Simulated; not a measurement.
# Timings for Al4As4: PBE and PBE0

Al4As4 has 8 atoms, and is taken here with a charge of +1 and with spin multiplicity 2. A run at the PBE0-D4/def2-SVP level (200 basis functions) took 61 s, on 4 threads of an Arm Neoverse V2. Every run below took under five minutes.

Neighbour distances: Al–As 2.30 Å, Al–Al 2.90 Å. Single points, run with an electronic-structure code. Settings: def2-SVP (200 functions); unrestricted; no search from other starts. Each one ran with 4 threads of an Arm Neoverse V2.
- PBE-D4 (started from an earlier run): 15 s; energy −9909.89249 hartree
- PBE0-D4: 61 s; energy −9910.21551 hartree

No cost ratio is given, since the runs differ in settings.

The PBE0-D4 run was launched with `dft run in.yaml --threads 4 --pin off --events-out ev --progress --plain --max-ram 4787MiB`.

Each time is the wall time of a single run on a shared host, where other jobs can slow it. The program was a development build of December 2026, and later builds may differ in speed. Results belong to these settings; their convergence is not shown here.
